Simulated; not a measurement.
LiGa11O17 at 2 levels of theory: results, times and hardware

The system is a supercell of composition LiGa11O17. A run at the r²SCANh level (29 atoms, 1×1×1 shifted k mesh) finished in 22 s, on one NVIDIA H100 GPU and 2 threads of an AMD EPYC 7R13 (Zen 3).

Cell: 29 atoms, edges of 9.250, 5.877 and 6.416 Å, angles of 103.3°, 103.9° and 90°, 11.34 Å³ per atom. Single points with forces, run with an electronic-structure code. Settings: a 1×1×1 shifted k mesh; no spin polarisation. Hardware for each run: one NVIDIA H100 GPU and 2 threads of an AMD EPYC 7R13 (Zen 3).

Method   Basis                         Gap (eV)  Largest force (eV/Å)  Wall time  Notes
PBE      PAW (an earlier set), 420 eV  3.61      0.010                 4.4 s      started from an earlier run; also populations and analysis of states
r²SCANh  PAW (an earlier set), 500 eV  5.08      0.461                 22 s

No ratio is drawn from the two times, since the runs differ in settings. At one k point in this cell, the results of r²SCANh may be off.

Each time is the wall time of a single run on a host shared with other jobs, which makes it rough. Other jobs may have used the GPU too. The program was a development build of December 2026, and later builds may differ in speed. Gaps lie between the cell's highest filled and lowest empty level on the k mesh. The 1×1×1 mesh is coarse, and a denser one would cost more. Results belong to these settings; their convergence is not shown here.
